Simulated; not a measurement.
# The cost of calculations on Ga11PO18

The system is a supercell of composition Ga11PO18 with a charge of +1 per cell. A run at the HSE06 level (30 atoms, 1×1×1 shifted k mesh) finished in 32 s, on one NVIDIA H100 GPU and 2 threads of an AMD EPYC 7R13 (Zen 3), building on an earlier run.

Cell: 30 atoms, edges of 9.250, 5.877 and 6.416 Å, angles of 103.3°, 103.9° and 90°, 10.96 Å³ per atom. Single points with forces, run with an electronic-structure code. Settings: a 1×1×1 shifted k mesh; spin-polarised; total moment held. Hardware for each run: one NVIDIA H100 GPU and 2 threads of an AMD EPYC 7R13 (Zen 3).
- PBE (plane waves to 550 eV with PAW (an earlier set)): 3.0 s; gap 1.01 eV, largest force 0.024 eV/Å, net moment 1.00 μB
- r²SCAN (plane waves to 500 eV with PAW (an earlier set)): 4.1 s; gap 1.79 eV, largest force 0.679 eV/Å, net moment 1.00 μB
- HSE06 (plane waves to 420 eV with PAW (an earlier set); started from an earlier run; also populations, field gradients and analysis of states): 32 s; gap 2.56 eV, largest force 0.838 eV/Å, net moment 1.00 μB

No ratio to PBE is drawn for r²SCAN or HSE06, since the runs differ in settings. At one k point in this cell, the results of HSE06 may be off.

Times are wall-clock times, each measured once on a shared host, where other jobs can slow it. Other jobs may have used the GPU too. The times of the program are those of a development build of December 2026. With spin, its times can include a search for a lower state. Gaps lie between the cell's highest filled and lowest empty level on the k mesh. The 1×1×1 mesh is coarse, and a denser one would cost more. The results hold for the settings shown, and need not be converged.
